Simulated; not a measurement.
# B2SiH: results and run times by method

B2SiH has 4 atoms, and is taken here with a charge of +1 and with spin multiplicity 3, which need not be its ground state. A run at the CCSD(T)/def2-QZVPP level (214 basis functions) finished in 60 s, on 4 threads of an Arm Neoverse V1. Every run below took under five minutes.

Neighbour distances: B–Si 1.98 Å, B–B 1.56 Å, B–H 1.18 Å. Single points, computed with an electronic-structure code. Settings: unrestricted.

| Method | Basis | Energy (hartree) | Correlation energy (hartree) | Wall time | Hardware | Notes |
| --- | --- | --- | --- | --- | --- | --- |
| BLYP | cc-pVDZ (51 functions) | −339.30910 | – | 2.8 s | 1 thread, Arm Neoverse V2 |  |
| PBE | cc-pVDZ (51 functions) | −339.08878 | – | 3.1 s | 1 thread, Arm Neoverse V2 |  |
| r²SCAN | cc-pVDZ (51 functions) | −339.25298 | – | 10 s | 1 thread, Arm Neoverse V2 |  |
| HF | cc-pVDZ (51 functions) | −338.47467 | – | 1.3 s | 1 thread, Arm Neoverse V2 |  |
| B3LYP | cc-pVDZ (51 functions) | −339.34939 | – | 3.0 s | 1 thread, Arm Neoverse V2 |  |
| PBE0 | cc-pVDZ (51 functions) | −339.12500 | – | 3.1 s | 1 thread, Arm Neoverse V2 |  |
| ωB97M-V | cc-pVDZ (51 functions) | −339.28283 | – | 5.5 s | 1 thread, Arm Neoverse V2 |  |
| B2PLYP | cc-pVDZ (51 functions) | −339.13782 | – | 2.1 s | 1 thread, Arm Neoverse V2 | 7 frozen orbitals |
| RPA@PBE | cc-pVDZ (51 functions) | −338.81903 | −0.36798 | 5.5 s | 1 thread, Arm Neoverse V2 | 7 frozen orbitals |
| CCSD(T) | cc-pVDZ (51 functions) | −338.69310 | −0.21842 | 5.5 s | 1 thread, Arm Neoverse V2 | 7 frozen orbitals |
| CCSD(T) | cc-pVTZ (108 functions) | −338.74970 | −0.25672 | 16 s | 1 × NVIDIA H100 + 2 threads, AMD EPYC 7R13 (Zen 3) | 7 frozen orbitals; also forces |
| CCSD(T) | def2-QZVPP (214 functions) | −338.76691 | −0.26784 | 60 s | 4 threads, Arm Neoverse V1 | 7 frozen orbitals |
| CCSDT(Q) | cc-pVDZ (51 functions) | −338.69597 | −0.22129 | 34 s | 1 thread, Arm Neoverse V2 | 7 frozen orbitals |

No ratio to PBE/cc-pVDZ is drawn for the higher levels, because of different hardware or settings or searches for a lower state. CCSDT(Q)/cc-pVDZ lies 2.87 millihartree below CCSD(T)/cc-pVDZ.

The CCSD(T)/def2-QZVPP run was launched with `dft run in.yaml --threads 4 --pin off --events-out ev --progress --plain --max-ram 9574MiB`.

Times are wall-clock times, each measured once on a shared host, where other jobs can slow it. Other jobs may have used the GPU too. The times of the program are those of a development build of December 2026. Unless noted, its times include a search for a lower state from other starts. Results belong to these settings; their convergence is not shown here.
